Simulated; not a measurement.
How long does PBE0 take for Si4F8?

Si4F8 has 12 atoms, and is taken here with a charge of −1 and with spin multiplicity 2. A run at the PBE0-D4/def2-TZVP level (396 basis functions) needed 33 s, on 4 threads of an Arm Neoverse V1. Every run below took under a minute.

Neighbour distances: Si–Si 2.40 Å, Si–F 1.63 Å. Single points, run with an electronic-structure code. Settings: def2-TZVP (396 functions); unrestricted; no search from other starts. Hardware for each run: 4 threads of an Arm Neoverse V1.

Method     Energy (hartree)  Wall time  Notes
PBE-D4     −1956.39190       14 s       started from an earlier run
revPBE-D4  −1957.21497       13 s       started from an earlier run
PBE0-D4    −1956.48035       33 s

No ratio to PBE-D4 is drawn for PBE0-D4, since the runs differ in settings. The highest filled level lies above zero in at least one run, where the extra charge is then held only by the finite basis.

The PBE0-D4 run was launched with:
    dft run in.yaml --threads 4 --pin off --events-out ev --progress --plain --max-ram 6963MiB

Times are wall-clock times, each measured once on a shared host, where other jobs can slow it. The program was a development build of December 2026, and later builds may differ in speed. The results hold for the settings shown, and need not be converged.
